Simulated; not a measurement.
# Timings for HfZn15O16: PBE, HSE06 and more

The system is a supercell of composition HfZn15O16 with a charge of +2 per cell. A run at the HSE06 level (32 atoms, 1×1×1 shifted k mesh) needed 75 s, on 8 threads of an Intel Xeon at 2.5 GHz (Skylake/Cascade Lake), building on an earlier run. Every run below took under five minutes.

Cell: 32 atoms, edges of 6.560, 6.560 and 10.588 Å, angles of 90°, 90° and 120°, 12.33 Å³ per atom. Single points with forces, run with an electronic-structure code. Settings: a 1×1×1 shifted k mesh; no spin polarisation. Each run used 8 threads of an Intel Xeon at 2.5 GHz (Skylake/Cascade Lake).

| Method | Basis | Gap (eV) | Largest force (eV/Å) | Wall time | Notes |
| --- | --- | --- | --- | --- | --- |
| PBE | PAW (an earlier set), 550 eV | 3.19 | 0.015 | 12 s |  |
| r²SCAN | PAW (an earlier set), 500 eV | 3.61 | 0.147 | 12 s |  |
| HSE06 | PAW (an earlier set), 420 eV | 5.00 | 0.310 | 75 s | started from an earlier run; also populations and analysis of states |

No ratio to PBE is drawn for r²SCAN or HSE06, since the runs differ in settings. At one k point in this cell, the results of HSE06 may be off.

The HSE06 run was launched with `dft run input.yaml --threads 8 --pin off --max-ram 19783MiB --backend cpu --events-out ev --progress --plain --runs-dir out`.

Times are wall-clock times, each measured once on a host shared with other jobs, which makes it rough. The times of the program are those of a development build of December 2026. Gaps lie between the cell's highest filled and lowest empty level on the k mesh. The 1×1×1 mesh is coarse, and a denser one would cost more. The results hold for the settings shown, and need not be converged.
